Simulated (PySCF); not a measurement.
# What BLYP and PBE0 cost for C3H3N2

C3H3N2 (SMILES C1=C[N-]NC=1) has 8 atoms, and is taken here with a charge of −1 and with spin multiplicity 1. A run at the PBE0-D3(BJ)/ma-def2-TZVP level (193 basis functions) needed 5.6 s in PySCF, on 1 thread of an Arm Neoverse V1. Every run below took under a minute.

Neighbour distances include: N–N 1.34 Å, C–N 1.34 to 1.38 Å, C–C 1.39 to 1.43 Å, N–H 1.01 Å. Single points, computed with PySCF 2.14.0 (with in-house routines). Settings: ma-def2-TZVP (193 functions); density fitting. Each one ran with 1 thread of an Arm Neoverse V1.
- BLYP-D3(BJ): 15 s; energy −225.58768 hartree, HOMO–LUMO gap 1.57 eV
- BP86-D3(BJ): 15 s; energy −225.66334 hartree, HOMO–LUMO gap 1.89 eV
- LC-ωPBE: 15 s; energy −225.48015 hartree, HOMO–LUMO gap 6.78 eV
- PBE0-D3(BJ): 5.6 s; energy −225.38441 hartree, HOMO–LUMO gap 3.19 eV

With matching settings and hardware, PBE0-D3(BJ) took about 0.36 times as long as BLYP-D3(BJ). A ratio under one can come from fewer iterations or a quieter host. The highest filled level lies above zero in at least one run, where the extra charge is then held only by the finite basis.

Each time is the wall time of a single run on a host shared with other jobs, which makes it rough. The results hold for the settings shown, and need not be converged.
